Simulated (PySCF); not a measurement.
# The cost of calculations on C7H9N

C7H9N (SMILES C=C(C)n1cccc1) has 17 atoms, and is taken here as neutral and with spin multiplicity 1. A TDDFT calculation at the PBE0/def2-SVPD level (232 basis functions) needed 39 s in PySCF, on 1 thread of an Arm Neoverse V1. Every run below took under a minute.

Neighbour distances: C–N 1.37 to 1.40 Å, C–C 1.33 to 1.50 Å, C–H 1.07 to 1.09 Å. TDDFT calculations with polarisability, computed with PySCF 2.14.0 (with in-house routines). Settings: density fitting. Each one ran with 1 thread of an Arm Neoverse V1.

| Method | Basis | Lowest singlet excitation (eV) | HOMO–LUMO gap (eV) | Wall time | Notes |
| --- | --- | --- | --- | --- | --- |
| BP86 | cc-pVDZ (157 functions) | 4.62 | 4.03 | 17 s | 3 singlets and 2 triplets; Tamm–Dancoff; continuum solvent, acetone |
| revPBE | def2-SVPD (232 functions) | 4.42 | 3.89 | 48 s | 3 singlets and 2 triplets; Tamm–Dancoff |
| PBE0 | def2-SVPD (232 functions) | 4.94 | 5.79 | 39 s | 6 singlets and 2 triplets |

No ratio to BP86/cc-pVDZ is drawn for PBE0/def2-SVPD, since the runs differ in settings.

Each time is the wall time of a single run on a host shared with other jobs, which makes it rough. Results belong to these settings; their convergence is not shown here.
